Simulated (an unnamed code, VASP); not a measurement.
# How long does HSE06 take for Sr2PbSe3?

The system is a crystal of composition Sr2PbSe3. A run at the HSE06 level (6 atoms, 6×6×2 k mesh) took 4.4 min in the unnamed code, on 4 threads of an Arm Neoverse N1.

Cell: 6 atoms, space group P-3m1, edges of 4.418, 4.418 and 10.834 Å, angles of 90°, 90° and 120°, 30.52 Å³ per atom. Single points with forces, stress and bands on a path, computed with the unnamed code. Settings: a 6×6×2 k mesh; no spin polarisation. Each run used 4 threads of an Arm Neoverse N1.
- PBE (plane waves to 420 eV with PAW): 11 s; gap 1.68 eV, pressure 0.6 GPa, largest force 0.035 eV/Å
- r²SCAN (plane waves to 500 eV with PAW; also fields on a grid): 13 s; gap 2.12 eV, pressure 0.0 GPa, largest force 0.000 eV/Å
- HSE06 (plane waves to 420 eV with PAW): 4.4 min; gap 2.36 eV, pressure −0.1 GPa, largest force 0.026 eV/Å
- PBE0 (plane waves to 420 eV with PAW; also fields on a grid): 4.4 min; gap 2.98 eV, pressure −0.1 GPa, largest force 0.023 eV/Å

No ratio to PBE is drawn for r²SCAN, HSE06 or PBE0, since the runs differ in settings. From PBE to HSE06 the gap goes from 1.68 to 2.36 eV.

Starting cell: 6 atoms, space group P-3m1, edges of 4.364, 4.364 and 10.708 Å, angles of 90°, 90° and 120°, 29.43 Å³ per atom. Relaxation of cell and atoms, computed with VASP 6.6.1. Settings: plane waves to 600 eV with PAW (Pb_d, Se, Sr_sv); a 6×6×2 k mesh; no spin polarisation. r²SCAN+rVV10 result: relaxed volume 30.17 Å³/atom, gap 2.08 eV.

The HSE06 run was launched with `dft run input.yaml --threads 4 --pin off --max-ram 5529MiB --backend cpu --events-out ev --progress --plain --runs-dir out`.

Times are wall-clock times, each measured once on a shared host, where other jobs can slow it. The unnamed code was a development build of December 2026, and later builds may differ in speed. Gaps are read on the k mesh, which can miss the band edges. Results belong to these settings; their convergence is not shown here.
